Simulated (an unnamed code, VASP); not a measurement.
# What PBE and HSE06 cost for CsH3O2

The system is a crystal of composition CsH3O2. A run at the HSE06 level (6 atoms, 4×4×4 k mesh) needed 44 s in the unnamed code, on 4 threads of an Arm Neoverse V1.

Cell: 6 atoms, space group Amm2, edges of 4.242, 4.633 and 4.633 Å, angles of 57.5°, 90° and 90°, 12.80 Å³ per atom. Single points with forces, stress and bands on a path, run with the unnamed code. Settings: no spin polarisation. Hardware for each run: 4 threads of an Arm Neoverse V1.
- PBE (plane waves to 420 eV with PAW; 6×6×6 mesh; also fields on a grid): 4.7 s; gap 4.33 eV, pressure 2.3 GPa, largest force 0.464 eV/Å
- r²SCAN (plane waves to 500 eV with PAW; 6×6×6 mesh): 6.0 s; gap 4.99 eV, pressure 0.0 GPa, largest force 0.004 eV/Å
- HF (plane waves to 420 eV with PAW; 4×4×4 mesh): 90 s; gap 14.05 eV, pressure 0.3 GPa, largest force 1.827 eV/Å
- HSE06 (plane waves to 420 eV with PAW; 4×4×4 mesh; also fields on a grid): 44 s; gap 5.98 eV, pressure 0.4 GPa, largest force 0.216 eV/Å
- PBE0 (plane waves to 420 eV with PAW; 4×4×4 mesh): 44 s; gap 6.72 eV, pressure 0.3 GPa, largest force 0.219 eV/Å

No ratio to PBE is drawn for r²SCAN, HSE06 or PBE0, since the runs differ in settings.

Starting cell: 6 atoms, space group Amm2, edges of 4.258, 4.524 and 4.524 Å, angles of 58°, 90° and 90°, 12.32 Å³ per atom. Relaxation of cell and atoms, run with VASP 6.6.1. Settings: plane waves to 660 eV with PAW (Cs_sv, H, O); a 6×6×6 k mesh; no spin polarisation. r²SCAN+rVV10 result: relaxed volume 12.21 Å³/atom, gap 5.10 eV.

r²SCAN+rVV10 includes a first relaxation with PBE.

The HSE06 run was launched with `dft run input.yaml --threads 4 --pin off --max-ram 5529MiB --backend cpu --events-out ev --progress --plain --runs-dir out`.

Each time is the wall time of a single run on a host shared with other jobs, which makes it rough. The unnamed code was a development build of December 2026, and later builds may differ in speed. Gaps are read on the k mesh, which can miss the band edges. Results belong to these settings; their convergence is not shown here.
